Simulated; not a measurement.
# What PBEsol and r²SCAN cost for Mg3Zn13Te16

The system is a periodic cell of composition Mg3Zn13Te16. A run at the r²SCAN level (64 atoms, 1×1×1 shifted k mesh) took 9.0 s, on one NVIDIA H100 GPU and 4 threads of an AMD EPYC 7R13 (Zen 3).

Cell: 64 atoms, edges of 12.271 Å, angles of 90°, 28.87 Å³ per atom. Single point with forces, populations and analysis of states, computed with an electronic-structure code. Settings: plane waves to 500 eV with PAW; a 1×1×1 shifted k mesh; no spin polarisation; symmetry off. r²SCAN took 9.0 s on one NVIDIA H100 GPU and 4 threads of an AMD EPYC 7R13 (Zen 3). Result: gap 2.65 eV, largest force 0.098 eV/Å.

Starting cell: 64 atoms, edges of 12.274 Å, angles of 90°, 28.89 Å³ per atom. Relaxation of the atoms and part of the cell, computed with an electronic-structure code. Further output: populations. Settings: plane waves to 420 eV with PAW; a 1×1×1 shifted k mesh; no spin polarisation; symmetry off. PBEsol took 12 s on one NVIDIA H100 GPU and 4 threads of an AMD EPYC 7R13 (Zen 3). Result: relaxed volume 28.87 Å³/atom, gap 2.14 eV.

The r²SCAN run was launched with `dft run in.yaml --threads 4 --pin off --max-ram 42750MiB --runs-dir r --events-out ev --progress --plain --backend cuda --devices 0, --max-vram 37GiB`.

Times are wall-clock times, each measured once on a host shared with other jobs, which makes it rough. Other jobs may have used the GPU too. The times of the program are those of a development build of December 2026. Gaps are read on the k mesh, which can miss the band edges. The results hold for the settings shown, and need not be converged.
